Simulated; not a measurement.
# Timings for C4H11Sn: PBE, CCSD(T) and more

C4H11Sn has 16 atoms, and is taken here as neutral and with spin multiplicity 2. A run at the CCSD(T)/def2-TZVPP level (328 basis functions) finished in 23 s, on one NVIDIA H100 GPU and 4 threads of an AMD EPYC 7R13 (Zen 3). Every run below took under a minute.

Neighbour distances: Sn–C 2.12 to 2.15 Å, C–H 1.09 Å. Single points, run with an electronic-structure code. Settings: unrestricted; core potential. Hardware for each run: one NVIDIA H100 GPU and 4 threads of an AMD EPYC 7R13 (Zen 3).

| Method | Basis | Energy (hartree) | Correlation energy (hartree) | Wall time | Notes |
| --- | --- | --- | --- | --- | --- |
| LDA | def2-TZVPP (328 functions) | −371.45102 | – | 2.2 s |  |
| PBE-D4 | def2-TZVPP (328 functions) | −373.11151 | – | 2.1 s |  |
| B97M-V | def2-TZVPP (328 functions) | −373.34624 | – | 3.0 s |  |
| r²SCAN-D4 | def2-TZVPP (328 functions) | −373.32665 | – | 2.2 s |  |
| B3LYP-D4 | def2-TZVPP (328 functions) | −373.44744 | – | 2.2 s |  |
| PBE0-D4 | def2-TZVPP (328 functions) | −373.15621 | – | 2.4 s |  |
| ωB97M-V | def2-TZVPP (328 functions) | −373.18666 | – | 3.4 s |  |
| PBE-QIDH | def2-TZVPP (328 functions) | −372.93215 | – | 2.6 s | 8 frozen orbitals |
| MP2 | def2-QZVPP (640 functions) | −372.52500 | −1.27816 | 3.9 s | 8 frozen orbitals |
| RPA@PBE | def2-TZVPP (328 functions) | −372.85097 | −1.67031 | 3.0 s | 8 frozen orbitals |
| CCSD(T) | def2-TZVPP (328 functions) | −372.34983 | −1.11243 | 23 s | 8 frozen orbitals |

No ratio to PBE-D4/def2-TZVPP is drawn for the higher levels, because of different settings or searches for a lower state.

The CCSD(T)/def2-TZVPP run was launched with `dft run in.yaml --threads 4 --pin off --events-out ev --progress --plain --max-ram 66560MiB --backend cuda --devices 0, --max-vram 37GiB`.

Times are wall-clock times, each measured once on a shared host, where other jobs can slow it. Other jobs may have used the GPU too. The program was a development build of December 2026, and later builds may differ in speed. Unless noted, its times include a search for a lower state from other starts. The results hold for the settings shown, and need not be converged.
